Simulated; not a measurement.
# Ge3Si7H16 at 10 levels of theory: results, times and hardware

Ge3Si7H16 has 26 atoms, and is taken here as neutral and with spin multiplicity 1. A run at the CCSD(T)/def2-TZVP level (437 basis functions) needed 69 s, on one NVIDIA H100 GPU and 4 threads of an AMD EPYC 7R13 (Zen 3). Every run below took under five minutes.

Neighbour distances include: Ge–Ge 2.42 to 2.46 Å, Ge–Si 2.39 Å, Si–Si 2.35 Å, Ge–H 1.54 Å. Single points, computed with an electronic-structure code. Hardware for each run: one NVIDIA H100 GPU and 4 threads of an AMD EPYC 7R13 (Zen 3).

| Method | Basis | Energy (hartree) | Dipole (D) | Wall time | Notes |
| --- | --- | --- | --- | --- | --- |
| LDA | def2-TZVPP | −8249.58851 | 0.23 | 2.7 s | also forces |
| PBE-D4 | def2-TZVPP | −8265.29571 | 0.25 | 2.9 s | also forces |
| B97M-V | def2-TZVPP | −8265.58971 | 0.34 | 4.7 s | also forces |
| r²SCAN-D4 | def2-TZVPP | −8267.06578 | 0.18 | 3.4 s | also forces |
| B3LYP-D4 | def2-TZVPP | −8267.60405 | 0.14 | 3.8 s | also forces |
| PBE0-D4 | def2-TZVPP | −8265.66879 | 0.22 | 3.9 s | also forces |
| ωB97M-V | def2-TZVPP | −8266.71847 | 0.20 | 7.2 s | also forces |
| B2PLYP | def2-TZVPP | −8265.27396 | – | 5.5 s |  |
| MP2 | def2-TZVPP | −8259.72590 | – | 3.2 s |  |
| CCSD(T) | def2-TZVP (437 functions) | −8259.87374 | – | 69 s |  |

No ratio to PBE-D4/def2-TZVPP is drawn for the higher levels, because of different settings or a GPU on a shared host.

Times are wall-clock times, each measured once on a host shared with other jobs, which makes it rough. Other jobs may have used the GPU too. The times of the program are those of a development build of December 2026. Unless noted, its times include a search for a lower state from other starts. The results hold for the settings shown, and need not be converged.
